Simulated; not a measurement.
# What PBE and HSE06 cost for CaGa35N35

The system is a supercell of composition CaGa35N35. A run at the HSE06 level (71 atoms, 1×1×1 shifted k mesh) finished in 22 s, on one NVIDIA H100 GPU and 4 threads of an AMD EPYC 7R13 (Zen 3), building on an earlier run. Every run below took under a minute.

Cell: 71 atoms, edges of 9.656, 9.656 and 10.487 Å, angles of 90°, 90° and 120°, 11.93 Å³ per atom. Single points with forces, computed with an electronic-structure code. Settings: no spin polarisation. Each one ran with one NVIDIA H100 GPU and 4 threads of an AMD EPYC 7R13 (Zen 3).

| Method | Basis | k mesh | Gap (eV) | Largest force (eV/Å) | Wall time | Notes |
| --- | --- | --- | --- | --- | --- | --- |
| PBE | PAW (an earlier set), 420 eV | 2×2×2 shifted | 2.16 | 0.081 | 9.8 s | started from an earlier run; also populations and analysis of states |
| r²SCAN | PAW (an earlier set), 500 eV | 2×2×2 shifted | 2.47 | 0.293 | 5.9 s |  |
| HSE06 | PAW (an earlier set), 420 eV | 1×1×1 shifted | 3.32 | 0.357 | 22 s | started from an earlier run; also populations and analysis of states |

No ratio to PBE is drawn for r²SCAN or HSE06, since the runs differ in settings.

Each time is the wall time of a single run on a host shared with other jobs, which makes it rough. Other jobs may have used the GPU too. The program was a development build of December 2026, and later builds may differ in speed. Gaps lie between the cell's highest filled and lowest empty level on the k mesh. The 1×1×1 mesh is coarse, and a denser one would cost more. The results hold for the settings shown, and need not be converged.
